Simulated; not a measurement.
# The cost of calculations on C2H7BN2

C2H7BN2 (SMILES BNC(=C)N) has 12 atoms, and is taken here as neutral and with spin multiplicity 1. A run at the CCSD(T)/def2-TZVPP level (253 basis functions) finished in 81 s, on 4 threads of an Intel Xeon Platinum 8488C (Sapphire Rapids). Every run below took under five minutes.

Neighbour distances include: C–N 1.38 to 1.40 Å, B–N 1.39 Å, C–C 1.34 Å, N–H 1.01 Å. Single points, computed with an electronic-structure code. Each one ran with 4 threads of an Intel Xeon Platinum 8488C (Sapphire Rapids).

| Method | Basis | Energy (hartree) | Correlation energy (hartree) | HOMO–LUMO gap (eV) | Dipole (D) | Wall time | Notes |
| --- | --- | --- | --- | --- | --- | --- | --- |
| LDA | def2-TZVPP (253 functions) | −212.95230 | – | 3.46 | – | 1.1 s |  |
| revPBE-D4 | def2-TZVPP (253 functions) | −214.83855 | – | 3.54 | – | 1.5 s |  |
| B97M-V | def2-TZVPP (253 functions) | −214.87056 | – | 3.93 | – | 4.6 s |  |
| r²SCAN-D4 | def2-TZVPP (253 functions) | −214.75021 | – | 3.95 | 1.17 | 2.9 s | also forces |
| HSE06-D4 | def2-TZVPP (253 functions) | −214.60905 | – | 4.69 | – | 2.2 s |  |
| PBE0-D4 | def2-TZVPP (253 functions) | −214.62185 | – | 5.46 | – | 2.0 s |  |
| r²SCANh-D4 | def2-TZVPP (253 functions) | −214.74027 | – | 4.67 | – | 3.6 s |  |
| PBE-QIDH | def2-TZVPP (253 functions) | −214.58105 | – | – | – | 4.0 s | 5 frozen orbitals |
| MP2 | def2-TZVPD (248 functions) | −214.32456 | −0.83473 | – | – | 2.4 s | 5 frozen orbitals; density fitting; also forces |
| RPA@PBE | def2-TZVPP (253 functions) | −214.83440 | −1.39341 | – | – | 4.5 s | 5 frozen orbitals |
| CCSD(T) | def2-TZVPP (253 functions) | −214.41729 | −0.92461 | – | – | 81 s | 5 frozen orbitals |

With matching settings and hardware, PBE-QIDH/def2-TZVPP took about 3.4 times as long as LDA/def2-TZVPP, RPA@PBE/def2-TZVPP about 3.9 times and CCSD(T)/def2-TZVPP about 70 times. No ratio to LDA/def2-TZVPP is drawn for r²SCAN-D4/def2-TZVPP or MP2/def2-TZVPD, since the runs differ in settings.

Another geometry was used too. Neighbour distances include: C–N 1.28 to 1.31 Å, B–N 1.59 Å, C–C 1.27 Å, N–H 0.71 to 1.20 Å. The geometry need not be a minimum. Single point, run with an electronic-structure code. Settings: STO-3G (32 functions); density fitting. CCSDT (5 frozen orbitals) took 3.3 s on 4 threads of an Intel Xeon Platinum 8488C (Sapphire Rapids). Result: energy −210.58900 hartree, correlation energy −0.34988 hartree.

The CCSD(T)/def2-TZVPP run was launched with `dft run in.yaml --threads 4 --pin off --events-out ev --progress --plain --max-ram 10444MiB`.

Each time is the wall time of a single run on a shared host, where other jobs can slow it. The program was a development build of December 2026, and later builds may differ in speed. Unless noted, its times include a search for a lower state from other starts. The results hold for the settings shown, and need not be converged.
